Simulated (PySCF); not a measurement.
# C3H2F6O at 2 levels of theory: results, times and hardware

C3H2F6O has 12 atoms, and is taken here with a charge of +1 and with spin multiplicity 2. A run at the PBE0-D3(BJ)/ma-def2-SVP level (190 basis functions) finished in 53 s in PySCF, on 1 thread of an Arm Neoverse N1. Every run below took under a minute.

Neighbour distances include: C–F 1.32 to 1.34 Å, C–O 1.38 Å, C–C 1.53 Å, O–H 0.96 Å. Single points, run with PySCF 2.14.0 (with in-house routines). Settings: ma-def2-SVP (190 functions); unrestricted; density fitting.

| Method | Energy (hartree) | Wall time | Hardware |
| --- | --- | --- | --- |
| PBE0-D3(BJ) | −788.04167 | 53 s | 1 thread, Arm Neoverse N1 |
| ωB97X-D3(BJ) | −788.89217 | 47 s | 1 thread, Intel Xeon Platinum 8259CL (Cascade Lake) |

No cost ratio is given, since the runs differ in hardware.

Each time is the wall time of a single run on a host shared with other jobs, which makes it rough. The results hold for the settings shown, and need not be converged.
